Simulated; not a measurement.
# BeY15O23: results and run times by method

The system is a supercell of composition BeY15O23 with a charge of +1 per cell. A run at the HSE06 level (39 atoms, 1×1×1 shifted k mesh) needed 54 s, on 8 threads of an Intel Xeon Platinum 8375C (Ice Lake). Every run below took under a minute.

Cell: 39 atoms, edges of 9.229 Å, angles of 109.5°, 15.52 Å³ per atom. Single points with forces, computed with an electronic-structure code. Settings: a 1×1×1 shifted k mesh; no spin polarisation. Hardware for each run: 8 threads of an Intel Xeon Platinum 8375C (Ice Lake).

| Method | Basis | Gap (eV) | Largest force (eV/Å) | Wall time |
| --- | --- | --- | --- | --- |
| LDA | PAW (an earlier set), 420 eV | 3.19 | 0.342 | 5.2 s |
| PBEsol | PAW (an earlier set), 420 eV | 3.28 | 0.201 | 5.4 s |
| r²SCAN | PAW (an earlier set), 500 eV | 3.63 | 0.060 | 9.3 s |
| HSE06 | PAW (an earlier set), 420 eV | 4.63 | 0.229 | 54 s |

On like hardware and at like settings, HSE06 took about 11 times as long as LDA. No ratio to LDA is drawn for r²SCAN, since the runs differ in settings. From LDA to HSE06 the gap goes from 3.19 to 4.63 eV.

The HSE06 run was launched with `dft run input.yaml --threads 8 --pin off --max-ram 18841MiB --backend cpu --events-out ev --progress --plain --runs-dir out`.

Times are wall-clock times, each measured once on a shared host, where other jobs can slow it. The times of the program are those of a development build of December 2026. Gaps lie between the cell's highest filled and lowest empty level on the k mesh. The 1×1×1 mesh is coarse, and a denser one would cost more. The results hold for the settings shown, and need not be converged.
